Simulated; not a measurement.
Timings for C2H5BBe: HF and r²SCAN

C2H5BBe has 9 atoms, and is taken here as neutral and with spin multiplicity 1. A run at the r²SCAN-D4/def2-SVP level (76 basis functions) needed 1.7 s, on 1 thread of an Arm Neoverse V2.

Neighbour distances include: C–C 1.33 Å, B–C 1.49 Å, Be–C 1.70 to 1.91 Å, C–H 1.08 to 1.11 Å. Single points, computed with an electronic-structure code. Each run used 1 thread of an Arm Neoverse V2.

Method     Basis                    Energy (hartree)  Wall time  Notes
r²SCAN-D4  def2-SVP (76 functions)  −118.56779        1.7 s      no search from other starts
HF         STO-3G (25 functions)    −116.44655        0.12 s

No cost ratio is given, since the runs differ in settings.

The r²SCAN-D4/def2-SVP run was launched with:
    dft run input.yaml --threads 1 --pin off --max-ram 2610MiB --events-out events.jsonl --progress --plain --runs-dir runs

Each time is the wall time of a single run on a host shared with other jobs, which makes it rough. The program was a development build of December 2026, and later builds may differ in speed. Unless noted, its times include a search for a lower state from other starts. The results hold for the settings shown, and need not be converged.
